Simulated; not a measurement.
# C2H5OSi at 6 levels of theory: results, times and hardware

C2H5OSi has 9 atoms, and is taken here with a charge of +1 and with spin multiplicity 1. A run at the CCSD(T)/def2-TZVPP level (205 basis functions) took 65 s, on 2 threads of a virtual AMD Turin. Every run below took under five minutes.

Neighbour distances include: Si–O 1.58 Å, Si–C 1.78 Å, C–C 1.34 Å, Si–H 1.47 Å. Single points, run with an electronic-structure code. Settings: def2-TZVPP (205 functions). Each one ran with 2 threads of a virtual AMD Turin.

| Method | Energy (hartree) | Correlation energy (hartree) | HOMO–LUMO gap (eV) | Wall time | Notes |
| --- | --- | --- | --- | --- | --- |
| PBE-D4 | −443.40982 | – | – | 2.6 s |  |
| r²SCAN-D4 | −443.63144 | – | – | 4.3 s |  |
| B3LYP-D4 | −443.77939 | – | – | 3.1 s |  |
| PBE0-D4 | −443.44544 | – | 6.30 | 3.4 s |  |
| ωB97M-V | −443.66239 | – | – | 8.5 s |  |
| CCSD(T) | −442.99515 | −0.70925 | – | 65 s | 8 frozen orbitals |

With matching settings and hardware, r²SCAN-D4 took about 1.6 times as long as PBE-D4, ωB97M-V about 3.3 times and CCSD(T) about 25 times.

The CCSD(T) run was launched with `dft run in.yaml --threads 2 --pin off --events-out ev --progress --plain --max-ram 4352MiB`.

Each time is the wall time of a single run on a shared host, where other jobs can slow it. The program was a development build of December 2026, and later builds may differ in speed. Unless noted, its times include a search for a lower state from other starts. The results hold for the settings shown, and need not be converged.
